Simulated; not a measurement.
Timings for Hg2O2: PBE, PBE0 and more

Hg2O2 has 4 atoms, and is taken here as neutral and with spin multiplicity 1. A run at the PBE0-D4/def2-TZVPD level (172 basis functions) took 6.5 s, on 4 threads of an Arm Neoverse V1, building on an earlier run.

Neighbour distances: O–O 1.33 Å. No bond of normal length joins Hg, Hg and O2, which come within 2.67 Å. Single points, run with an electronic-structure code. Settings: def2-TZVPD (172 functions); no search from other starts; core potential; started from an earlier run. Hardware for each run: 4 threads of an Arm Neoverse V1.

Method     Energy (hartree)  HOMO–LUMO gap (eV)  Wall time
PBE-D4     −457.30853        –                   2.5 s
r²SCAN-D4  −457.42517        –                   4.6 s
PBE0-D4    −457.18807        2.21                6.5 s

No ratio to PBE-D4 is drawn for r²SCAN-D4 or PBE0-D4, because of a start from an earlier run.

The PBE0-D4 run was launched with:
    dft run in.yaml --threads 4 --pin off --events-out ev --progress --plain --max-ram 3916MiB

Times are wall-clock times, each measured once on a shared host, where other jobs can slow it. The times of the program are those of a development build of December 2026. The results hold for the settings shown, and need not be converged.
